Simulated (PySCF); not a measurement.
# What BLYP and PBE0 cost for C8H15FSe

C8H15FSe (SMILES CCC(C)C1C[Se]C1(C)F) has 25 atoms, and is taken here as neutral and with spin multiplicity 1. An NMR calculation at the PBE0/6-31G* level (188 basis functions) needed 36 s in PySCF, on 1 thread of an Arm Neoverse V2. Every run below took under a minute.

Neighbour distances: C–Se 1.98 to 2.02 Å, C–F 1.37 Å, C–C 1.51 to 1.54 Å, C–H 1.09 to 1.10 Å. NMR calculations, run with PySCF 2.14.0 (with in-house routines). Settings: 6-31G* (188 functions); density fitting. Each one ran with 1 thread of an Arm Neoverse V2.
- BLYP: 55 s; mean C shielding 148.5 ppm, mean H shielding 30.67 ppm, HOMO–LUMO gap 3.52 eV
- PBE0: 36 s; mean C shielding 158.7 ppm, mean H shielding 30.67 ppm, HOMO–LUMO gap 5.67 eV

On like hardware and at like settings, PBE0 took about 0.65 times as long as BLYP. A ratio under one can come from fewer iterations or a quieter host.

Each time is the wall time of a single run on a shared host, where other jobs can slow it. The results hold for the settings shown, and need not be converged.
